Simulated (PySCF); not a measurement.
What PBE and PBE0 cost for C6H7ClO2

C6H7ClO2 (SMILES C=CCC=C(Cl)C(=O)O) has 16 atoms, and is taken here as neutral and with spin multiplicity 1. An NMR calculation at the PBE0/pcSseg-1 level (195 basis functions) finished in 30 s in PySCF, on 1 thread of an Intel Xeon at 2.6 GHz. Every run below took under a minute.

Neighbour distances include: C–Cl 1.73 Å, C–O 1.21 to 1.33 Å, C–C 1.32 to 1.50 Å, O–H 0.97 Å. NMR calculations, run with PySCF 2.14.0 (with in-house routines). Settings: density fitting.

Method  Basis                     Mean C shielding (ppm)  Mean H shielding (ppm)  HOMO–LUMO gap (eV)  Wall time  Hardware                         Notes
PBE     MINI (56 functions)       121.8                   24.92                   3.28                52 s       1 thread, Intel Xeon at 2.5 GHz  also fields on a grid
PBE0    pcSseg-1 (195 functions)  59.3                    26.23                   5.87                30 s       1 thread, Intel Xeon at 2.6 GHz  also field gradients

No ratio is drawn from the two times, since the runs differ in hardware and settings.

Each time is the wall time of a single run on a host shared with other jobs, which makes it rough. Results belong to these settings; their convergence is not shown here.
